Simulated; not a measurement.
# The cost of calculations on Si2H5SOCl

Si2H5SOCl (SMILES O[Si]([SiH3])(S)Cl) has 10 atoms, and is taken here as neutral and with spin multiplicity 1. A run at the CCSD(T)/def2-TZVPP level (269 basis functions) finished in 3.4 min, on 4 threads of an Arm Neoverse V1.

Neighbour distances include: Si–Cl 2.07 Å, Si–S 2.14 Å, Si–Si 2.33 Å, Si–O 1.63 Å. Single points, computed with an electronic-structure code. Hardware for each run: 4 threads of an Arm Neoverse V1.

| Method | Basis | Energy (hartree) | Correlation energy (hartree) | HOMO–LUMO gap (eV) | Dipole (D) | Wall time | Notes |
| --- | --- | --- | --- | --- | --- | --- | --- |
| PBE-D4 | def2-TZVPP (269 functions) | −1515.09277 | – | 5.09 | 0.49 | 3.3 s | also forces |
| r²SCAN-D4 | def2-TZVPP (269 functions) | −1515.68386 | – | 5.64 | 0.48 | 6.5 s | also forces |
| B3LYP-D4 | def2-TZVPP (269 functions) | −1515.91878 | – | 6.73 | 0.47 | 7.5 s | also forces |
| PBE0-D4 | def2-TZVPP (269 functions) | −1515.22093 | – | 7.16 | – | 4.8 s |  |
| ωB97X-V | def2-TZVPP (269 functions) | −1515.58149 | – | 11.56 | – | 11 s |  |
| B2PLYP | def2-TZVPP (269 functions) | −1515.27699 | – | – | – | 7.5 s | 21 frozen orbitals |
| MP2 | def2-QZVPP (487 functions) | −1513.86370 | −0.92508 | – | – | 31 s | 21 frozen orbitals |
| CCSD(T) | def2-TZVPP (269 functions) | −1513.84296 | −0.94998 | – | – | 3.4 min | 21 frozen orbitals |

On like hardware and at like settings, r²SCAN-D4/def2-TZVPP took about 2.0 times as long as PBE-D4/def2-TZVPP, and B3LYP-D4/def2-TZVPP about 2.3 times. No ratio to PBE-D4/def2-TZVPP is drawn for the other higher levels, since the runs differ in settings.

The CCSD(T)/def2-TZVPP run was launched with `dft run in.yaml --threads 4 --pin off --events-out ev --progress --plain --max-ram 10444MiB`.

Each time is the wall time of a single run on a shared host, where other jobs can slow it. The program was a development build of December 2026, and later builds may differ in speed. Unless noted, its times include a search for a lower state from other starts. Results belong to these settings; their convergence is not shown here.
